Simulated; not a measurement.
Timings for Zr3MnTe4: PBE and r²SCAN

The system is a crystal of composition Zr3MnTe4. A run at the r²SCAN level (8 atoms, 12×12×2 k mesh) finished in 3.6 min, on 1 thread of an Intel Xeon at 2.7 GHz. Every run below took under five minutes.

Cell: 8 atoms, space group P-3m1, edges of 3.827, 3.827 and 15.077 Å, angles of 90°, 90° and 120°, 23.91 Å³ per atom. Single points with forces, stress and populations, computed with an electronic-structure code. Settings: spin-polarised. Each one ran with 1 thread of an Intel Xeon at 2.7 GHz.

Method  Basis        k mesh   Gap (eV)  Pressure (GPa)  Largest force (eV/Å)  Net moment (μB)  Wall time
PBE     PAW, 420 eV  6×6×2    none      0.0             0.016                 3.90             33 s
r²SCAN  PAW, 500 eV  12×12×2  none      0.8             0.228                 4.41             3.6 min

No ratio is drawn from the two times, since the runs differ in settings.

The r²SCAN run was launched with:
    dft run input.yaml --threads 1 --pin off --max-ram 2560MiB --backend cpu --events-out ev --progress --plain --runs-dir out

Each time is the wall time of a single run on a host shared with other jobs, which makes it rough. The program was a development build of December 2026, and later builds may differ in speed. With spin, its times can include a search for a lower state. Some runs may not have reached the lowest state. Results belong to these settings; their convergence is not shown here.
